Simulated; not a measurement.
How long does CCSD(T) take for C3H4FN?

C3H4FN (SMILES C=C(F)C=N) has 9 atoms, and is taken here as neutral and with spin multiplicity 1. A run at the CCSD(T)/def2-TZVPP level (211 basis functions) took 2.3 min, on 2 threads of an Arm Neoverse V1.

Neighbour distances include: C–F 1.34 Å, C–N 1.26 Å, C–C 1.32 to 1.47 Å, N–H 1.02 Å. Single points, computed with an electronic-structure code. Each run used 2 threads of an Arm Neoverse V1.

Method        Basis                       Energy (hartree)  Correlation energy (hartree)  HOMO–LUMO gap (eV)  Dipole (D)  Wall time  Notes
LDA           def2-TZVPP (211 functions)  −269.22211        –                             3.61                –           2.4 s
revPBE-D4     def2-TZVPP (211 functions)  −271.32141        –                             3.82                –           2.9 s
B97M-V        def2-TZVPP (211 functions)  −271.34029        –                             4.34                –           10 s
r²SCAN-D4     def2-TZVPP (211 functions)  −271.24029        –                             4.23                1.91        6.0 s      also forces
CAM-B3LYP-D4  def2-TZVPP (211 functions)  −271.27429        –                             8.51                –           4.4 s
HSE06-D4      def2-TZVPP (211 functions)  −271.06989        –                             5.24                –           4.2 s
PBE0-D4       def2-TZVPP (211 functions)  −271.08352        –                             6.03                –           4.0 s
PBE-QIDH      def2-TZVPP (211 functions)  −271.03492        –                             –                   –           7.5 s      5 frozen orbitals
MP2           def2-QZVPP (405 functions)  −270.88331        −0.99103                      –                   –           36 s       5 frozen orbitals
RPA@PBE       def2-TZVPP (211 functions)  −271.27930        −1.45330                      –                   –           6.5 s      5 frozen orbitals
CCSD(T)       def2-TZVPP (211 functions)  −270.86862        −0.98814                      –                   –           2.3 min    5 frozen orbitals

With matching settings and hardware, PBE-QIDH/def2-TZVPP took about 3.2 times as long as LDA/def2-TZVPP, RPA@PBE/def2-TZVPP about 2.8 times and CCSD(T)/def2-TZVPP about 59 times. No ratio to LDA/def2-TZVPP is drawn for r²SCAN-D4/def2-TZVPP or MP2/def2-QZVPP, since the runs differ in settings.

The CCSD(T)/def2-TZVPP run was launched with:
    dft run in.yaml --threads 2 --pin off --events-out ev --progress --plain --max-ram 4352MiB

Each time is the wall time of a single run on a host shared with other jobs, which makes it rough. The program was a development build of December 2026, and later builds may differ in speed. Unless noted, its times include a search for a lower state from other starts. The results hold for the settings shown, and need not be converged.
